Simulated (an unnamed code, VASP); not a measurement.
# How long does HSE06 take for NaAlSi?

The system is a crystal of composition NaAlSi. A run at the HSE06 level (6 atoms, 3×3×2 k mesh) took 4.7 min in VASP, with 1 MPI rank on an Intel Xeon Platinum 8259CL (Cascade Lake).

Starting cell: 6 atoms, space group P4/nmm, edges of 4.110, 4.110 and 7.288 Å, angles of 90°, 20.52 Å³ per atom. Relaxation of cell and atoms, run with the unnamed code. Settings: plane waves to 420 eV with PAW; a 10×10×6 k mesh; no spin polarisation; PBE. Result: relaxed volume 20.98 Å³/atom, no gap.

Another cell: 6 atoms, space group P4/nmm, edges of 4.149, 4.149 and 7.400 Å, angles of 90°, 21.23 Å³ per atom. Single point with forces, stress and fields on a grid, run with VASP 6.6.1. Settings: plane waves to 400 eV with PAW (Al, Na_pv, Si); a 3×3×2 k mesh; no spin polarisation. HSE06 took 4.7 min with 1 MPI rank on an Intel Xeon Platinum 8259CL (Cascade Lake). Result: no gap, pressure −1.9 GPa, largest force 1.188 eV/Å.

The forces show that the atoms are well away from equilibrium. The time of HSE06 includes a first step with PBE, which took 10 s.

Each step of the HSE06 run was launched with `mpirun -np 1 vasp_std > vasp.out`.

Each time is the wall time of a single run on a host shared with other jobs, which makes it rough. The 3×3×2 mesh is coarse, and a denser one would cost more. The results hold for the settings shown, and need not be converged.
